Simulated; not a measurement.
# Ga63P65 at 3 levels of theory: results, times and hardware

The system is a supercell of composition Ga63P65. A run at the HSE06 level (128 atoms, 1×1×1 shifted k mesh) took 96 s, on one NVIDIA H100 GPU and 4 threads of an AMD EPYC 7R13 (Zen 3), building on an earlier run. Every run below took under five minutes.

Cell: 128 atoms, edges of 15.420 Å, angles of 60°, 20.25 Å³ per atom. Single points with forces, run with an electronic-structure code. Settings: no spin polarisation. Each one ran with one NVIDIA H100 GPU and 4 threads of an AMD EPYC 7R13 (Zen 3).

| Method | Basis | k mesh | Gap (eV) | Largest force (eV/Å) | Wall time | Notes |
| --- | --- | --- | --- | --- | --- | --- |
| PBE | PAW (an earlier set), 420 eV | 2×2×2 shifted | 0.58 | 0.184 | 47 s | started from an earlier run; also populations and analysis of states |
| r²SCAN | PAW (an earlier set), 500 eV | 2×2×2 shifted | 0.65 | 0.265 | 22 s |  |
| HSE06 | PAW (an earlier set), 420 eV | 1×1×1 shifted | 1.23 | 0.079 | 96 s | started from an earlier run; also populations and analysis of states |

No ratio to PBE is drawn for r²SCAN or HSE06, since the runs differ in settings.

Times are wall-clock times, each measured once on a host shared with other jobs, which makes it rough. Other jobs may have used the GPU too. The times of the program are those of a development build of December 2026. Gaps lie between the cell's highest filled and lowest empty level on the k mesh. The results hold for the settings shown, and need not be converged.
